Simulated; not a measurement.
# How long does r²SCAN take for CaTi4P6O24?

The system is a periodic cell of composition CaTi4P6O24. A run at the r²SCAN level (35 atoms, 3×3×3 k mesh) finished in 2.7 min, on 1 thread of an Arm Neoverse V1. Every run below took under five minutes.

Cell: 35 atoms, space group R-3, edges of 8.872 Å, angles of 57.7°, 13.36 Å³ per atom. Single points with forces, stress, populations and field gradients, computed with an electronic-structure code. Settings: a 3×3×3 k mesh; no spin polarisation. Hardware for each run: 1 thread of an Arm Neoverse V1.
- PBE (plane waves to 420 eV with PAW): 78 s; gap 2.78 eV, pressure 0.2 GPa, largest force 0.175 eV/Å
- r²SCAN (plane waves to 500 eV with PAW): 2.7 min; gap 3.13 eV, pressure −4.9 GPa, largest force 0.343 eV/Å

No cost ratio is given, since the runs differ in settings.

The r²SCAN run was launched with `dft run input.yaml --threads 1 --pin off --max-ram 2560MiB --backend cpu --events-out ev --progress --plain --runs-dir out`.

Times are wall-clock times, each measured once on a host shared with other jobs, which makes it rough. The times of the program are those of a development build of December 2026. Gaps are read on the k mesh, which can miss the band edges. Results belong to these settings; their convergence is not shown here.
